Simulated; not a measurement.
C3H8AlCl at 2 levels of theory: results, times and hardware

C3H8AlCl (SMILES C[CH](C)[AlH][Cl]) has 13 atoms, and is taken here as neutral and with spin multiplicity 1. A run at the r²SCAN-D4/def2-SVP level (118 basis functions) needed 1.2 s, on 2 threads of an Intel Xeon 6975P-C (Granite Rapids). Every run below took under ten seconds.

Neighbour distances include: Al–Cl 2.02 Å, Al–C 2.02 Å, C–C 1.53 to 1.54 Å, Al–H 1.54 Å. Single points, run with an electronic-structure code. Each one ran with 2 threads of an Intel Xeon 6975P-C (Granite Rapids).

Method     Basis                     Energy (hartree)  Wall time  Notes
r²SCAN-D4  def2-SVP (118 functions)  −821.38206        1.2 s      no search from other starts
HF         STO-3G (41 functions)     −810.58029        0.14 s

No ratio is drawn from the two times, since the runs differ in settings.

The r²SCAN-D4/def2-SVP run was launched with:
    dft run input.yaml --threads 2 --pin off --max-ram 4350MiB --events-out events.jsonl --progress --plain --runs-dir runs

Times are wall-clock times, each measured once on a host shared with other jobs, which makes it rough. The times of the program are those of a development build of December 2026. Unless noted, its times include a search for a lower state from other starts. The results hold for the settings shown, and need not be converged.
